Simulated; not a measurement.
# SiH4O4 at 3 levels of theory: results, times and hardware

SiH4O4 has 9 atoms, and is taken here with a charge of −1 and with spin multiplicity 2. A run at the PBE0-D4/def2-TZVPD level (239 basis functions) took 4.8 s, on 4 threads of an Intel Xeon Platinum 8581C (Emerald Rapids), building on an earlier run.

Neighbour distances: Si–O 1.67 to 2.08 Å, O–O 1.59 Å, Si–H 1.47 Å, O–H 0.97 Å. Single points, computed with an electronic-structure code. Settings: def2-TZVPD (239 functions); unrestricted; no search from other starts; started from an earlier run. Hardware for each run: 4 threads of an Intel Xeon Platinum 8581C (Emerald Rapids).
- PBE-D4: 2.8 s; energy −592.50534 hartree
- r²SCAN-D4: 4.8 s; energy −592.78395 hartree
- PBE0-D4: 4.8 s; energy −592.50538 hartree

No ratio to PBE-D4 is drawn for r²SCAN-D4 or PBE0-D4, because of a start from an earlier run. The highest filled level lies above zero in at least one run, where the extra charge is then held only by the finite basis.

The PBE0-D4 run was launched with `dft run in.yaml --threads 4 --pin off --events-out ev --progress --plain --max-ram 3916MiB`.

Each time is the wall time of a single run on a host shared with other jobs, which makes it rough. The program was a development build of December 2026, and later builds may differ in speed. Results belong to these settings; their convergence is not shown here.
